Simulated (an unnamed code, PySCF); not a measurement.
# C4H9BrOSi: results and run times by method

C4H9BrOSi (SMILES O[SiH2]C(Br)C1CC1) has 16 atoms, and is taken here as neutral and with spin multiplicity 1. A TDDFT calculation at the B3LYP/def2-SVPD level (240 basis functions) finished in PySCF.

Neighbour distances include: C–Br 1.99 Å, Si–O 1.62 Å, Si–C 1.92 Å, C–C 1.49 to 1.50 Å. Single points, computed with the unnamed code. Hardware for each run: 4 threads of an Arm Neoverse V1.
- r²SCAN-D4 (def2-SVP, 165 functions; no search from other starts): 3.3 s; energy −3095.98524 hartree
- HF (STO-3G, 61 functions): 0.30 s; energy −3058.96564 hartree

No ratio is drawn from the two times, since the runs differ in settings.

Neighbour distances include: C–Br 1.99 Å, Si–O 1.62 Å, Si–C 1.92 Å, C–C 1.49 to 1.50 Å. TDDFT calculation with polarisability, run with PySCF 2.14.0 (with in-house routines). Settings: def2-SVPD (240 functions); density fitting; B3LYP (8 singlets and 3 triplets). Result: lowest singlet excitation 5.52 eV, HOMO–LUMO gap 6.62 eV.

The r²SCAN-D4/def2-SVP run was launched with `dft run input.yaml --threads 4 --pin off --max-ram 7830MiB --events-out events.jsonl --progress --plain --runs-dir runs`.

Times are wall-clock times, each measured once on a shared host, where other jobs can slow it. The times of the unnamed code are those of a development build of December 2026. Unless noted, its times include a search for a lower state from other starts. Results belong to these settings; their convergence is not shown here.
